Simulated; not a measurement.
# Cu32O17 at 2 levels of theory: results, times and hardware

The system is a supercell of composition Cu32O17 with a charge of +1 per cell. A run at the HSE06 level (49 atoms, 1×1×1 shifted k mesh) finished in 33 s, on one NVIDIA GB200 GPU and 8 threads of an Arm Neoverse V2. Every run below took under five minutes.

Cell: 49 atoms, edges of 8.445 Å, angles of 90°, 12.29 Å³ per atom. Single point with forces, populations and analysis of states, run with an electronic-structure code. Settings: plane waves to 420 eV with PAW; a 1×1×1 shifted k mesh; spin-polarised; symmetry off. HSE06 took 33 s on one NVIDIA GB200 GPU and 8 threads of an Arm Neoverse V2. Result: gap 1.40 eV, largest force 0.753 eV/Å, net moment 1.00 μB.

At one k point in this cell, the results of HSE06 may be off. The forces show that the atoms are well away from equilibrium.

Starting cell: 49 atoms, edges of 8.445 Å, angles of 90°, 12.29 Å³ per atom. Its atoms' positions may differ from those above. Relaxation of the atoms, computed with an electronic-structure code. Further output: populations. Settings: plane waves to 420 eV with PAW; a 1×1×1 shifted k mesh; spin-polarised; symmetry off. PBEsol took 61 s on one NVIDIA H100 GPU and 4 threads of an AMD EPYC 7R13 (Zen 3). Result: gap 0.15 eV, net moment 3.00 μB.

The HSE06 run was launched with `dft run in.yaml --threads 8 --pin off --max-ram 118750MiB --runs-dir r --events-out ev --progress --plain --backend cuda --devices 0, --max-vram 170GiB`.

Times are wall-clock times, each measured once on a shared host, where other jobs can slow it. Other jobs may have used the GPU too. The program was a development build of December 2026, and later builds may differ in speed. With spin, its times can include a search for a lower state. Gaps lie between the cell's highest filled and lowest empty level on the k mesh. The 1×1×1 mesh is coarse, and a denser one would cost more. Some runs may not have reached the lowest state. Results belong to these settings; their convergence is not shown here.
